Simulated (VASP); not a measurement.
# The cost of calculations on BH3O3

The system is a periodic cell of composition BH3O3. A run at the r²SCAN level (42 atoms, 4×4×3 k mesh) finished in 2.8 min in VASP, on one NVIDIA H100 GPU and 1 MPI rank on an AMD EPYC 7R13 (Zen 3).

Cell: 42 atoms, space group P3_2, edges of 6.893, 6.893 and 8.968 Å, angles of 90°, 90° and 120°, 8.79 Å³ per atom. Single points with forces, stress and field gradients, run with VASP 6.6.1. Settings: a 4×4×3 k mesh; no spin polarisation.

| Method | Basis | Gap (eV) | Pressure (GPa) | Largest force (eV/Å) | Wall time | Hardware |
| --- | --- | --- | --- | --- | --- | --- |
| RPBE | PAW (B, H, O), 520 eV | 6.56 | 6.7 | 0.581 | 8.9 min | 1 MPI rank, Intel Xeon 6975P-C (Granite Rapids) |
| r²SCAN | PAW (B, H, O), 580 eV | 6.96 | 0.6 | 0.126 | 2.8 min | 1 × NVIDIA H100 + 1 MPI rank, AMD EPYC 7R13 (Zen 3) |

No ratio is drawn from the two times, since the runs differ in hardware and settings. The time of r²SCAN includes a first step with PBE, which took 55 s. A busy host probably lengthened the run of r²SCAN.

Each step of the r²SCAN run was launched with `mpirun -np 1 vasp_std > vasp.out`.

Each time is the wall time of a single run on a host shared with other jobs, which makes it rough. Other jobs may have used the GPU too. Gaps are read on the k mesh, which can miss the band edges. Results belong to these settings; their convergence is not shown here.
